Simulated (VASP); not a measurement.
# How long does r²SCAN take for LiTaO2?

The system is a crystal of composition LiTaO2. A run at the r²SCAN+U level (4 atoms, 18×18×6 k mesh) needed 19 min in VASP, with 1 MPI rank on an AMD EPYC (Zen 5).

Cell: 4 atoms, space group P6/mmm, edges of 3.271, 3.271 and 7.227 Å, angles of 90°, 90° and 120°, 16.75 Å³ per atom. Single points with forces and stress, computed with VASP 6.6.1. Settings: an 18×18×6 k mesh; no spin polarisation. Hardware for each run: 1 MPI rank on an AMD EPYC (Zen 5).

| Method | Basis | Gap (eV) | Pressure (GPa) | Largest force (eV/Å) | Wall time | Notes |
| --- | --- | --- | --- | --- | --- | --- |
| PBE | PAW (Li_sv, O, Ta_pv), 520 eV | none | – | 0.150 | 2.1 min |  |
| r²SCAN+U | PAW (Li_sv, O, Ta_pv), 830 eV | none | −0.3 | 0.044 | 19 min | U = 2 eV on Ta |

No ratio is drawn from the two times, since the runs differ in settings. The time of r²SCAN+U includes a first step with PBE, which took 4.9 min.

Each step of the r²SCAN+U run was launched with `mpirun -np 1 vasp_std > vasp.out`.

Times are wall-clock times, each measured once on a host shared with other jobs, which makes it rough. The results hold for the settings shown, and need not be converged.
